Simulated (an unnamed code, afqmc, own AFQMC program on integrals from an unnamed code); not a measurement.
# Al2H2 at 16 levels of theory: results, times and hardware

Al2H2 has 4 atoms, and is taken here with a charge of +1 and with spin multiplicity 4, which need not be its ground state. A run at the CCSD(T)/def2-QZVPP level (200 basis functions) took 14 s in the unnamed code, on 4 threads of an Arm Neoverse V2.

Neighbour distances: Al–Al 2.30 Å, Al–H 1.57 Å. Single points, computed with the unnamed code.

| Method | Basis | Energy (hartree) | Correlation energy (hartree) | Wall time | Hardware | Notes |
| --- | --- | --- | --- | --- | --- | --- |
| LDA | 6-31G (30 functions) | −483.40164 | – | 1.3 s | 1 thread, Intel Xeon at 2.5 GHz | unrestricted |
| PBE | 6-31G (30 functions) | −485.26001 | – | 2.0 s | 1 thread, Intel Xeon at 2.5 GHz | unrestricted |
| r²SCAN | 6-31G (30 functions) | −485.47449 | – | 4.0 s | 1 thread, Intel Xeon at 2.5 GHz | unrestricted |
| HF | 6-31G (30 functions) | −484.48387 | – | 1.2 s | 1 thread, Intel Xeon at 2.5 GHz | unrestricted |
| B3LYP | 6-31G (30 functions) | −485.56510 | – | 2.6 s | 1 thread, Intel Xeon at 2.5 GHz | unrestricted |
| PBE0 | 6-31G (30 functions) | −485.29635 | – | 2.5 s | 1 thread, Intel Xeon at 2.5 GHz | unrestricted |
| ωB97M-V | 6-31G (30 functions) | −485.47122 | – | 10 s | 1 thread, Intel Xeon at 2.5 GHz | unrestricted |
| B2PLYP | 6-31G (30 functions) | −485.25803 | – | 3.5 s | 1 thread, Intel Xeon at 2.5 GHz | 10 frozen orbitals; unrestricted |
| RPA@PBE | 6-31G (30 functions) | −484.62502 | −0.16166 | 2.3 s | 1 thread, Intel Xeon at 2.5 GHz | 10 frozen orbitals; unrestricted |
| SC-NEVPT2(5,8) | cc-pVDZ (46 functions) | −484.66680 | – | 4.8 s | 1 thread, Arm Neoverse V1 | frozen core; restricted open-shell |
| CCSD(T) | 6-31G (30 functions) | −484.56845 | −0.08458 | 2.9 s | 1 thread, Intel Xeon at 2.5 GHz | 10 frozen orbitals; unrestricted |
| CCSD(T) | def2-TZVPP (112 functions) | −484.72341 | −0.12400 | 10 s | 1 × NVIDIA H100 + 2 threads, AMD EPYC 7R13 (Zen 3) | 10 frozen orbitals; unrestricted |
| CCSD(T) | def2-QZVPP (200 functions) | −484.74345 | −0.12873 | 14 s | 4 threads, Arm Neoverse V2 | 10 frozen orbitals; unrestricted |
| CCSDT | def2-SVP (46 functions) | −484.52761 | −0.11376 | 78 s | 1 thread, Intel Xeon at 2.5 GHz | 10 frozen orbitals; unrestricted; also forces |
| CCSDT(Q) | 6-31G (30 functions) | −484.57014 | −0.08626 | 8.5 s | 1 thread, Intel Xeon at 2.5 GHz | 10 frozen orbitals; unrestricted |
| CCSDTQ | 6-31G (30 functions) | −484.57013 | −0.08625 | 55 s | 1 thread, Intel Xeon at 2.5 GHz | 10 frozen orbitals; unrestricted |
| full CI | 6-31G (30 functions) | −484.57013 | – | 33 s | 1 thread, Intel Xeon at 2.5 GHz | 10 frozen orbitals; restricted open-shell |

No ratio to PBE/6-31G is drawn for the higher levels, because of different hardware or settings or searches for a lower state. CCSDTQ/6-31G lies 1.68 millihartree below CCSD(T)/6-31G. The T1 diagnostic reaches 0.055, so coupled cluster is less dependable here than usual.

The geometry is the same as above. Single point, run with afqmc (an in-house AFQMC program). Settings: cc-pVDZ (46 functions); unrestricted; 7 correlated electrons; integrals made beforehand. AFQMC/CISD (phaseless, with the CISD trial state; statistical error 0.12 millihartree) result: energy −484.69472 hartree.

The CCSD(T)/def2-QZVPP run was launched with `dft run in.yaml --threads 4 --pin off --events-out ev --progress --plain --max-ram 9574MiB`.

Each time is the wall time of a single run on a shared host, where other jobs can slow it. Other jobs may have used the GPU too. The times of the unnamed code are those of a development build of December 2026. Unless noted, its times include a search for a lower state from other starts. Results belong to these settings; their convergence is not shown here.
